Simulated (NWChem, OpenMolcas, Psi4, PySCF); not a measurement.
How long does CCSD take for C2H4O2?

C2H4O2 has 8 atoms, and is taken here with a charge of +1 and with spin multiplicity 2. A run at the CCSD/DGauss-DZVP level (64 basis functions) needed 67 s in NWChem, on 1 thread of an Intel Xeon Platinum 8259CL (Cascade Lake).

Neighbour distances: C–O 1.20 to 1.35 Å, C–C 1.50 Å, O–H 0.97 Å, C–H 1.09 Å. Single points, computed with NWChem 7.3.0. Settings: unrestricted.

Method  Basis                       Energy (hartree)  Correlation energy (hartree)  Wall time  Hardware                                              Notes
BLYP    6-311+G** (112 functions)   −228.71862        –                             3.5 min    1 thread, Intel Xeon Platinum 8259CL (Cascade Lake)
PBE     6-311+G** (112 functions)   −228.51319        –                             3.4 min    1 thread, Intel Xeon Platinum 8259CL (Cascade Lake)
r²SCAN  6-311+G** (112 functions)   −228.65078        –                             1.8 min    1 thread, AMD EPYC 7571
HF      6-311+G** (112 functions)   −227.53275        –                             99 s       1 thread, Intel Xeon Platinum 8259CL (Cascade Lake)
B3LYP   6-311+G** (112 functions)   −228.76689        –                             78 s       1 thread, AMD EPYC 7571
PBE0    6-311+G** (112 functions)   −228.51152        –                             79 s       1 thread, AMD EPYC 7571
B2PLYP  6-311+G** (112 functions)   −228.56095        –                             46 s       1 thread, Intel Xeon Platinum 8559C (Emerald Rapids)  4 frozen orbitals
MP2     6-311+G** (112 functions)   −228.15990        −0.62716                      1.8 min    1 thread, Intel Xeon Platinum 8259CL (Cascade Lake)   4 frozen orbitals
CCSD    DGauss-DZVP (64 functions)  −228.04147        −0.57870                      67 s       1 thread, Intel Xeon Platinum 8259CL (Cascade Lake)   4 frozen orbitals

On like hardware and at like settings, PBE0/6-311+G** took about 0.74 times as long as r²SCAN/6-311+G**. A ratio under one can come from fewer iterations or a quieter host. No ratio to r²SCAN/6-311+G** is drawn for B2PLYP/6-311+G**, MP2/6-311+G** or CCSD/DGauss-DZVP, since the runs differ in hardware or settings.

The geometry is the same as above. Single points, computed with Psi4 1.11. Settings: 6-311+G** (112 functions); unrestricted.

Method   Energy (hartree)  Correlation energy (hartree)  Hardware                                              Notes
revPBE   −228.70746        –                             1 thread, Intel Xeon 6975P-C (Granite Rapids)
r²SCAN   −228.65076        –                             1 thread, Intel Xeon 6975P-C (Granite Rapids)         also forces
HF       −227.53275        –                             1 thread, Intel Xeon 6975P-C (Granite Rapids)
ωB97M-V  −228.67999        –                             1 thread, Intel Xeon Platinum 8559C (Emerald Rapids)
B2PLYP   −228.56095        –                             1 thread, Intel Xeon Platinum 8559C (Emerald Rapids)  4 frozen orbitals; density fitting for correlation
MP2      −228.15990        −0.62716                      1 thread, Intel Xeon 6975P-C (Granite Rapids)         4 frozen orbitals
MP3      −228.18125        −0.64850                      1 thread, Intel Xeon Platinum 8259CL (Cascade Lake)   4 frozen orbitals

No ratio to revPBE is drawn for the higher levels, since the runs differ in hardware or settings.

The geometry is the same as above. Single points, run with PySCF 2.14.0. Settings: 6-311+G** (112 functions); unrestricted. Hardware for each run: 1 thread of an Arm Neoverse V2.

Method  Energy (hartree)  Notes
PBE     −228.51319
r²SCAN  −228.65077
B3LYP   −228.76689
B2PLYP  −228.56095        4 frozen orbitals

The geometry is the same as above. Single points, computed with OpenMolcas 26.06. Settings: 6-311+G** (112 functions); unrestricted. Each run used 1 thread of an Intel Xeon 6975P-C (Granite Rapids).

Method  Energy (hartree)
PBE     −228.51319
r²SCAN  −228.65076
HF      −227.53275
PBE0    −228.51152

The CCSD/DGauss-DZVP run was launched with:
    nwchem c2h4o2.nw > c2h4o2.out

Each time is the wall time of a single run on a shared host, where other jobs can slow it. The results hold for the settings shown, and need not be converged.
